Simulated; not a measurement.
# How long does PBE0 take for C6H11IN2?

C6H11IN2 has 20 atoms, and is taken here with a charge of +1 and with spin multiplicity 2. A run at the PBE0-D4/def2-TZVP level (364 basis functions) took 1.8 min, on 4 threads of an Arm Neoverse V2. Every run below took under five minutes.

Neighbour distances: C–N 1.36 to 1.47 Å, C–C 1.37 to 1.53 Å, C–H 1.09 to 1.12 Å. No bond of normal length joins C6H11N2 and I, which come within 2.93 Å. Single points, computed with an electronic-structure code. Settings: def2-TZVP (364 functions); unrestricted; no search from other starts; core potential. Each run used 4 threads of an Arm Neoverse V2.
- PBE-D4 (started from an earlier run): 17 s; energy −641.90678 hartree
- PBE0-D4: 1.8 min; energy −641.96054 hartree
- ωB97X-V (started from an earlier run): 91 s; energy −642.23095 hartree

No ratio to PBE-D4 is drawn for PBE0-D4 or ωB97X-V, because of different settings or a start from an earlier run.

The PBE0-D4 run was launched with `dft run in.yaml --threads 4 --pin off --events-out ev --progress --plain --max-ram 6963MiB`.

Each time is the wall time of a single run on a host shared with other jobs, which makes it rough. The program was a development build of December 2026, and later builds may differ in speed. The results hold for the settings shown, and need not be converged.
